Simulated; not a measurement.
What PBE and B3LYP cost for IrF5

IrF5 (SMILES [F][Ir]([F])([F])([F])[F]) has 6 atoms, and is taken here as neutral and with spin multiplicity 3, which need not be its ground state. A geometry optimisation at the B3LYP-D4/def2-TZVPP level (211 basis functions) finished in 4.0 min, on 4 threads of an Arm Neoverse V1.

Neighbour distances at the start: Ir–F 1.87 to 1.89 Å. Geometry optimisations, computed with an electronic-structure code. Settings: unrestricted; core potential.

Method     Basis                       Energy (hartree)  Dipole (D)  Wall time  Hardware
PBE-D4     def2-SVP (102 functions)    −602.72372        0.92        55 s       4 threads, Arm Neoverse V2
r²SCAN-D4  def2-TZVPP (211 functions)  −603.62618        0.96        88 s       4 threads, Arm Neoverse V1
HF         def2-SVP (102 functions)    −600.13879        0.18        2.2 min    4 threads, Arm Neoverse V2
B3LYP-D4   def2-TZVPP (211 functions)  −603.78938        1.26        4.0 min    4 threads, Arm Neoverse V1
PBE0-D4    def2-TZVPP (211 functions)  −603.26310        1.29        7.6 min    4 threads, Arm Neoverse N1

No ratio to PBE-D4/def2-SVP is drawn for r²SCAN-D4/def2-TZVPP, B3LYP-D4/def2-TZVPP or PBE0-D4/def2-TZVPP, since the runs differ in hardware and settings. ⟨S²⟩ of the unrestricted determinant reaches 3.02, against 2.00 for a pure spin state.

The B3LYP-D4/def2-TZVPP run was launched with:
    dft run input.yaml --threads 4 --pin off --max-ram 10240MiB --backend cpu --events-out ev --progress --plain --runs-dir out

Times are wall-clock times, each measured once on a host shared with other jobs, which makes it rough. The program was a development build of December 2026, and later builds may differ in speed. Unless noted, its times include a search for a lower state from other starts. Results belong to these settings; their convergence is not shown here.
